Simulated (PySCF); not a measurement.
# What BP86 and ωB97X-D cost for C7H12O

C7H12O (SMILES C=C1CCC(CO)C1) has 20 atoms, and is taken here as neutral and with spin multiplicity 1. An NMR calculation at the ωB97X-D/def2-SVPD level (259 basis functions) needed 57 s in PySCF, on 1 thread of an Arm Neoverse V1.

Neighbour distances: C–O 1.41 Å, C–C 1.32 to 1.53 Å, O–H 0.96 Å, C–H 1.08 to 1.10 Å. NMR calculations, run with PySCF 2.14.0 (with in-house routines). Settings: density fitting. Each run used 1 thread of an Arm Neoverse V1.
- BP86 (MINI, 52 functions): 11 s; mean C shielding 157.5 ppm, mean H shielding 28.03 ppm, HOMO–LUMO gap 3.79 eV
- PBE0 (3-21G, 96 functions): 9.8 s; mean C shielding 146.4 ppm, mean H shielding 30.46 ppm, HOMO–LUMO gap 7.66 eV
- ωB97X-D (def2-SVPD, 259 functions; continuum solvent, chloroform): 57 s; mean C shielding 127.4 ppm, mean H shielding 29.08 ppm, HOMO–LUMO gap 10.90 eV

No ratio to BP86/MINI is drawn for PBE0/3-21G or ωB97X-D/def2-SVPD, since the runs differ in settings.

Times are wall-clock times, each measured once on a host shared with other jobs, which makes it rough. The results hold for the settings shown, and need not be converged.
